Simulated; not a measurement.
# What r²SCAN and CCSD(T) cost for C4H10GeS

C4H10GeS (SMILES S[C]1([GeH3])CCC1) has 16 atoms, and is taken here as neutral and with spin multiplicity 1. A run at the CCSD(T)/def2-SVP level (156 basis functions) took 1.9 min, on 2 threads of an Intel Xeon at 2.5 GHz (Skylake/Cascade Lake). Every run below took under five minutes.

Neighbour distances include: Ge–C 1.99 Å, C–S 1.84 Å, C–C 1.55 to 1.56 Å, Ge–H 1.55 to 1.56 Å. Single points, computed with an electronic-structure code. Hardware for each run: 2 threads of an Intel Xeon at 2.5 GHz (Skylake/Cascade Lake).

| Method | Basis | Energy (hartree) | Correlation energy (hartree) | Wall time | Notes |
| --- | --- | --- | --- | --- | --- |
| MP2 | def2-TZVPP (354 functions) | −2631.34112 | −1.13085 | 47 s | 18 frozen orbitals |
| CCSD(T) | def2-SVP (156 functions) | −2630.67615 | −1.03493 | 1.9 min | 18 frozen orbitals |

No cost ratio is given, since the runs differ in settings.

Another geometry was used too. Neighbour distances include: Ge–C 1.98 Å, C–S 1.83 Å, C–C 1.53 Å, Ge–H 1.49 to 1.50 Å. Single point, computed with an electronic-structure code. Settings: def2-SVP (156 functions); no search from other starts. r²SCAN-D4 took 7.2 s on 2 threads of an Intel Xeon at 2.5 GHz (Skylake/Cascade Lake). Result: energy −2632.96558 hartree, HOMO–LUMO gap 5.44 eV.

The CCSD(T)/def2-SVP run was launched with `dft run input.yaml --threads 2 --pin off --max-ram 5220MiB --events-out events.jsonl --progress --plain --runs-dir runs`.

Each time is the wall time of a single run on a shared host, where other jobs can slow it. The program was a development build of December 2026, and later builds may differ in speed. Unless noted, its times include a search for a lower state from other starts. The results hold for the settings shown, and need not be converged.
